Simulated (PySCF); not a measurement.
C4H8: results and run times by method

C4H8 has 12 atoms, and is taken here with a charge of −1 and with spin multiplicity 2. A run at the PBE0-D3(BJ)/ma-def2-TZVP level (188 basis functions) needed 15 s in PySCF, on 1 thread of an AMD EPYC 7B13 (Zen 3).

Neighbour distances: C–C 1.34 to 1.53 Å, C–H 1.09 to 1.11 Å. Single points, run with PySCF 2.14.0 (with in-house routines). Settings: ma-def2-TZVP (188 functions); unrestricted; density fitting. Each run used 1 thread of an AMD EPYC 7B13 (Zen 3).

Method       Energy (hartree)  Wall time
LDA          −155.74777        15 s
PBE-D3(BJ)   −157.02737        24 s
B97-2        −157.18059        17 s
PBE0-D3(BJ)  −157.04892        15 s

With matching settings and hardware, PBE0-D3(BJ) took about 0.62 times as long as PBE-D3(BJ). A ratio under one can come from fewer iterations or a quieter host. The highest filled level lies above zero in at least one run, where the extra charge is then held only by the finite basis.

Each time is the wall time of a single run on a host shared with other jobs, which makes it rough. Results belong to these settings; their convergence is not shown here.
